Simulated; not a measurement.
# TaH2O3Cl at 3 levels of theory: results, times and hardware

TaH2O3Cl has 7 atoms, and is taken here as neutral and with spin multiplicity 3, which need not be its ground state. A run at the CCSD(T)/def2-SVP level (102 basis functions) finished in 1.7 min, on 2 threads of an Arm Neoverse V2.

Neighbour distances: Ta–Cl 2.35 Å, Ta–O 1.88 to 1.92 Å, O–H 0.96 Å. Single points, computed with an electronic-structure code. Settings: unrestricted; core potential. Each run used 2 threads of an Arm Neoverse V2.
- MP2 (def2-TZVPP, 219 functions; 8 frozen orbitals): 29 s; energy −743.15687 hartree, correlation energy −1.23099 hartree
- CCSD(T) (def2-SVP, 102 functions; 8 frozen orbitals): 1.7 min; energy −742.41765 hartree, correlation energy −0.96114 hartree

No ratio is drawn from the two times, since the runs differ in settings.

Another geometry was used too. Neighbour distances: Ta–Cl 2.33 Å, Ta–O 1.72 to 1.89 Å, O–H 0.96 Å. Single point, computed with an electronic-structure code. Settings: def2-TZVPD (227 functions); unrestricted; core potential. PBE0 took 71 s on 2 threads of an Arm Neoverse V2. Result: energy −743.85967 hartree.

The CCSD(T)/def2-SVP run was launched with `dft run input.yaml --threads 2 --pin off --max-ram 5220MiB --events-out events.jsonl --progress --plain --runs-dir runs`.

Each time is the wall time of a single run on a host shared with other jobs, which makes it rough. The times of the program are those of a development build of December 2026. Unless noted, its times include a search for a lower state from other starts. The results hold for the settings shown, and need not be converged.
